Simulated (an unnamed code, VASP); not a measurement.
# K6Cd2Zn8F24: PBEsol and r²SCAN

The system is a supercell of composition K6Cd2Zn8F24. A run at the r²SCAN level (40 atoms, 1×1×1 shifted k mesh) finished in 16 s in the unnamed code, on 7 threads of an Arm Neoverse V2.

Starting cell: 40 atoms, edges of 8.105 Å, angles of 90°, 13.31 Å³ per atom. Relaxation of the atoms, computed with VASP 6.6.1. Settings: plane waves to 520 eV with PAW (Cd, F, K_sv, Zn); a 1×1×1 shifted k mesh; no spin polarisation; symmetry off; PBEsol with 1 MPI rank on an AMD EPYC (Zen 5). Result: gap 0.64 eV.

Cell: 40 atoms, edges of 8.105 Å, angles of 90°, 13.31 Å³ per atom. Its atoms' positions may differ from those above. Single point with forces, populations and analysis of states, run with the unnamed code. Settings: plane waves to 500 eV with PAW; a 1×1×1 shifted k mesh; no spin polarisation; symmetry off. r²SCAN took 16 s on 7 threads of an Arm Neoverse V2. Result: gap 1.88 eV, largest force 0.063 eV/Å.

The r²SCAN run was launched with `dft run in.yaml --threads 7 --pin off --max-ram 13300MiB --runs-dir r --events-out ev --progress --plain`.

Times are wall-clock times, each measured once on a shared host, where other jobs can slow it. The unnamed code was a development build of December 2026, and later builds may differ in speed. Gaps lie between the cell's highest filled and lowest empty level on the k mesh. The 1×1×1 mesh is coarse, and a denser one would cost more. The results hold for the settings shown, and need not be converged.
